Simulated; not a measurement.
How long does ωB97M-V take for C5H13GaO?

C5H13GaO has 20 atoms, and is taken here with a charge of −1 and with spin multiplicity 2. A run at the ωB97M-V/STO-3G level (61 basis functions) needed 90 s, on 2 threads of an AMD EPYC 7R13 (Zen 3). Every run below took under five minutes.

Neighbour distances include: Ga–C 2.02 Å, C–O 1.40 to 1.42 Å, C–C 1.51 to 1.52 Å, Ga–H 1.58 Å. Single points, computed with an electronic-structure code. Settings: unrestricted. Each one ran with 2 threads of an AMD EPYC 7R13 (Zen 3).

Method   Basis                    Energy (hartree)  Wall time
PBE-D4   cc-pVDZ (176 functions)  −2197.72076       25 s
ωB97M-V  STO-3G (61 functions)    −2172.31407       90 s

No ratio is drawn from the two times, since the runs differ in settings.

The ωB97M-V/STO-3G run was launched with:
    dft run in.yaml --threads 2 --pin off --events-out ev --progress --plain --max-ram 32768MiB --backend cpu

Each time is the wall time of a single run on a host shared with other jobs, which makes it rough. The program was a development build of December 2026, and later builds may differ in speed. Unless noted, its times include a search for a lower state from other starts. Results belong to these settings; their convergence is not shown here.
